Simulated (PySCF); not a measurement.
# C4H9P2: results and run times by method

C4H9P2 has 15 atoms, and is taken here with a charge of −1 and with spin multiplicity 1. An NMR calculation at the PBE0/pcSseg-1 level (161 basis functions) took 22 s in PySCF, on 1 thread of an Intel Xeon Platinum 8488C (Sapphire Rapids). Every run below took under a minute.

Neighbour distances: P–P 2.20 Å, C–P 1.76 to 2.05 Å, C–C 1.34 Å, C–H 1.14 to 1.32 Å. No bond of normal length joins C4H6P2, H, H and H, which come within 1.41 Å. TDDFT calculation with polarisability, run with PySCF 2.14.0 (with in-house routines). Settings: def2-SVPD (200 functions); density fitting. CAM-B3LYP (5 singlets and 2 triplets) took 36 s on 1 thread of an Intel Xeon Platinum 8488C (Sapphire Rapids). Result: lowest singlet excitation 2.58 eV, HOMO–LUMO gap 5.20 eV.

The geometry is the same as above. NMR calculation with field gradients, computed with PySCF 2.14.0 (with in-house routines). Settings: pcSseg-1 (161 functions); density fitting. PBE0 took 22 s on 1 thread of an Intel Xeon Platinum 8488C (Sapphire Rapids). Result: mean C shielding 60.0 ppm, mean H shielding 23.92 ppm, HOMO–LUMO gap 3.38 eV.

Each time is the wall time of a single run on a host shared with other jobs, which makes it rough. Results belong to these settings; their convergence is not shown here.
